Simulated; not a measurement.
# How long does r²SCAN take for AlGeSiH6?

AlGeSiH6 (SMILES [AlH3-][GeH+][SiH2]) has 9 atoms, and is taken here as neutral and with spin multiplicity 2. A run at the r²SCAN-D4/def2-SVP level (98 basis functions) needed 3.6 s, on 2 threads of an Intel Xeon Platinum 8259CL (Cascade Lake). Every run below took under ten seconds.

Neighbour distances include: Ge–Si 2.34 Å, Al–Ge 2.61 Å, Ge–H 1.64 Å, Si–H 1.48 Å. Single points, computed with an electronic-structure code. Settings: unrestricted. Each run used 2 threads of an Intel Xeon Platinum 8259CL (Cascade Lake).
- r²SCAN-D4 (def2-SVP, 98 functions; no search from other starts): 3.6 s; energy −2611.91674 hartree
- HF (STO-3G, 42 functions): 1.3 s; energy −2579.67161 hartree

No ratio is drawn from the two times, since the runs differ in settings.

The r²SCAN-D4/def2-SVP run was launched with `dft run input.yaml --threads 2 --pin off --max-ram 4350MiB --events-out events.jsonl --progress --plain --runs-dir runs`.

Times are wall-clock times, each measured once on a shared host, where other jobs can slow it. The program was a development build of December 2026, and later builds may differ in speed. Unless noted, its times include a search for a lower state from other starts. The results hold for the settings shown, and need not be converged.
